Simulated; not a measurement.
# Timings for C2H5NSe: BLYP, CCSD(T) and more

C2H5NSe (SMILES CC(=N)[SeH]) has 9 atoms, and is taken here as neutral and with spin multiplicity 1. A run at the CCSD(T)/def2-TZVPP level (211 basis functions) needed 86 s, on 4 threads of an Arm Neoverse V2. Every run below took under five minutes.

Neighbour distances include: C–Se 1.94 Å, C–N 1.26 Å, C–C 1.49 Å, Se–H 1.47 Å. Single points, computed with an electronic-structure code. Hardware for each run: 4 threads of an Arm Neoverse V2.

| Method | Basis | Energy (hartree) | Correlation energy (hartree) | HOMO–LUMO gap (eV) | Dipole (D) | Wall time | Notes |
| --- | --- | --- | --- | --- | --- | --- | --- |
| BLYP-D4 | def2-TZVPP (211 functions) | −2535.56271 | – | 4.58 | – | 1.4 s |  |
| revPBE-D4 | def2-TZVPP (211 functions) | −2535.35230 | – | 4.67 | – | 1.4 s |  |
| B97M-V | def2-TZVPP (211 functions) | −2535.12047 | – | 5.18 | – | 7.0 s |  |
| r²SCAN-D4 | def2-TZVPP (211 functions) | −2535.47707 | – | 5.13 | 1.67 | 3.7 s | also forces |
| BHLYP-D4 | def2-TZVPP (211 functions) | −2535.47226 | – | 8.55 | – | 2.1 s |  |
| HSE06-D4 | def2-TZVPP (211 functions) | −2535.12045 | – | 5.91 | – | 2.3 s |  |
| PBE0-D4 | def2-TZVPP (211 functions) | −2535.12524 | – | 6.68 | – | 2.2 s |  |
| B2PLYP | def2-TZVPP (211 functions) | −2535.06960 | – | – | – | 4.1 s | 12 frozen orbitals |
| MP2 | def2-QZVPP (410 functions) | −2534.18057 | −1.15374 | – | – | 16 s | 12 frozen orbitals |
| RPA@PBE | def2-TZVPP (211 functions) | −2534.21516 | −1.29394 | – | – | 3.8 s | 12 frozen orbitals |
| CCSD(T) | def2-TZVPP (211 functions) | −2533.85118 | −0.87795 | – | – | 86 s | 12 frozen orbitals |

On like hardware and at like settings, B2PLYP/def2-TZVPP took about 3.0 times as long as BLYP-D4/def2-TZVPP, RPA@PBE/def2-TZVPP about 2.8 times and CCSD(T)/def2-TZVPP about 64 times. No ratio to BLYP-D4/def2-TZVPP is drawn for r²SCAN-D4/def2-TZVPP or MP2/def2-QZVPP, since the runs differ in settings.

The CCSD(T)/def2-TZVPP run was launched with `dft run in.yaml --threads 4 --pin off --events-out ev --progress --plain --max-ram 10444MiB`.

Each time is the wall time of a single run on a host shared with other jobs, which makes it rough. The program was a development build of December 2026, and later builds may differ in speed. Unless noted, its times include a search for a lower state from other starts. The results hold for the settings shown, and need not be converged.
